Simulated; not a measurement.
# The cost of calculations on In4As4H14

In4As4H14 has 22 atoms, and is taken here with a charge of +1 and with spin multiplicity 2. A run at the PBE0-D4/def2-TZVP level (476 basis functions) took 11 s, on one NVIDIA H100 GPU and 2 threads of an AMD EPYC 7R13 (Zen 3). Every run below took under a minute.

Neighbour distances: In–As 2.68 to 2.80 Å, In–H 1.74 Å, As–H 1.53 Å. Single points, computed with an electronic-structure code. Settings: def2-TZVP (476 functions); unrestricted; no search from other starts; density fitting; core potential. Each run used one NVIDIA H100 GPU and 2 threads of an AMD EPYC 7R13 (Zen 3).

| Method | Energy (hartree) | Wall time | Notes |
| --- | --- | --- | --- |
| PBE-D4 | −9710.91599 | 11 s | started from an earlier run |
| PBE0-D4 | −9711.17950 | 11 s |  |

No ratio is drawn from the two times, since the runs differ in settings.

The PBE0-D4 run was launched with `dft run in.yaml --threads 2 --pin off --events-out ev --progress --plain --max-ram 32768MiB --backend cuda --devices 0, --max-vram 18GiB`.

Times are wall-clock times, each measured once on a host shared with other jobs, which makes it rough. Other jobs may have used the GPU too. The program was a development build of December 2026, and later builds may differ in speed. The results hold for the settings shown, and need not be converged.
